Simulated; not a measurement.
# LiAl47O72: results and run times by method

The system is a supercell of composition LiAl47O72. A run at the HSE06 level (120 atoms, 1×1×1 shifted k mesh) finished in 42 s, on one NVIDIA GB300 GPU and 8 threads of an Arm Neoverse V2.

Cell: 120 atoms, edges of 9.548, 9.548 and 13.014 Å, angles of 90°, 90° and 120°, 8.56 Å³ per atom. Single point with forces, populations and analysis of states, computed with an electronic-structure code. Settings: plane waves to 420 eV with PAW; a 1×1×1 shifted k mesh; no spin polarisation; symmetry off. HSE06 took 42 s on one NVIDIA GB300 GPU and 8 threads of an Arm Neoverse V2. Result: gap 0.43 eV, largest force 0.198 eV/Å.

At one k point in this cell, the results of HSE06 may be off.

Starting cell: 120 atoms, edges of 9.548, 9.548 and 13.014 Å, angles of 90°, 90° and 120°, 8.56 Å³ per atom. Its atoms' positions may differ from those above. Relaxation of the atoms, computed with an electronic-structure code. Further output: populations. Settings: plane waves to 420 eV with PAW; a 1×1×1 shifted k mesh; no spin polarisation; symmetry off. PBEsol took 11 s on one NVIDIA GB300 GPU and 8 threads of an Arm Neoverse V2. Result: gap 0.10 eV.

The HSE06 run was launched with `dft run in.yaml --threads 8 --pin off --max-ram 118750MiB --runs-dir r --events-out ev --progress --plain --backend cuda --devices 0,`.

Times are wall-clock times, each measured once on a shared host, where other jobs can slow it. Other jobs may have used the GPU too. The program was a development build of December 2026, and later builds may differ in speed. Gaps lie between the cell's highest filled and lowest empty level on the k mesh. The 1×1×1 mesh is coarse, and a denser one would cost more. Results belong to these settings; their convergence is not shown here.
